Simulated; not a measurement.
# What HF and PBE0 cost for ZrH3O3I

ZrH3O3I has 8 atoms, and is taken here with a charge of +1 and with spin multiplicity 2. A run at the PBE0/def2-TZVPD level (246 basis functions) needed 5.6 min, on 2 threads of an Arm Neoverse V1. Every run below took under ten minutes.

Neighbour distances: Zr–I 2.77 Å, Zr–O 1.91 Å, O–H 0.96 Å. Single point, run with an electronic-structure code. Settings: def2-TZVPD (246 functions); unrestricted; core potential. PBE0 took 5.6 min on 2 threads of an Arm Neoverse V1. Result: energy −572.03935 hartree.

Another geometry was used too. Neighbour distances: Zr–I 2.83 Å, Zr–O 1.91 Å, O–H 0.94 Å. Single point with forces, computed with an electronic-structure code. Settings: def2-SVP (114 functions); unrestricted; core potential. HF took 17 s on 1 thread of an AMD EPYC 9R45 (Zen 5). Result: energy −569.30758 hartree.

The PBE0/def2-TZVPD run was launched with `dft run input.yaml --threads 2 --pin off --max-ram 5220MiB --events-out events.jsonl --progress --plain --runs-dir runs`.

Each time is the wall time of a single run on a shared host, where other jobs can slow it. The program was a development build of December 2026, and later builds may differ in speed. Unless noted, its times include a search for a lower state from other starts. Results belong to these settings; their convergence is not shown here.
